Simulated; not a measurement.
The cost of calculations on InGaSiH4F

InGaSiH4F has 8 atoms, and is taken here with a charge of +1 and with spin multiplicity 1. A run at the CCSD(T)/def2-SVP level (110 basis functions) took 14 s, on 2 threads of an Arm Neoverse V2.

Neighbour distances include: In–F 2.27 Å, Ga–Si 2.41 Å, Ga–F 1.92 Å, Ga–H 1.57 Å. Single points, computed with an electronic-structure code. Settings: core potential. Each run used 2 threads of an Arm Neoverse V2.

Method   Basis                       Energy (hartree)  Correlation energy (hartree)  HOMO–LUMO gap (eV)  Wall time  Notes
PBE0     def2-TZVPD (229 functions)  −2506.16062       –                             5.82                12 s       also forces
MP2      def2-TZVPP (227 functions)  −2503.95277       −0.85295                      –                   6.9 s      19 frozen orbitals
CCSD(T)  def2-SVP (110 functions)    −2503.22147       −0.59955                      –                   14 s       19 frozen orbitals

No ratio to PBE0/def2-TZVPD is drawn for MP2/def2-TZVPP or CCSD(T)/def2-SVP, since the runs differ in settings.

Another geometry was used too. Neighbour distances include: In–F 2.40 Å, Ga–Si 2.46 Å, Ga–F 2.07 Å, Ga–H 1.63 Å. Single point, run with an electronic-structure code. Settings: def2-SVP (110 functions); no search from other starts; core potential. r²SCAN-D4 took 2.5 s on 2 threads of an Arm Neoverse V2. Result: energy −2506.13560 hartree, HOMO–LUMO gap 4.62 eV.

The CCSD(T)/def2-SVP run was launched with:
    dft run input.yaml --threads 2 --pin off --max-ram 4350MiB --events-out events.jsonl --progress --plain --runs-dir runs

Times are wall-clock times, each measured once on a shared host, where other jobs can slow it. The program was a development build of December 2026, and later builds may differ in speed. Unless noted, its times include a search for a lower state from other starts. Results belong to these settings; their convergence is not shown here.
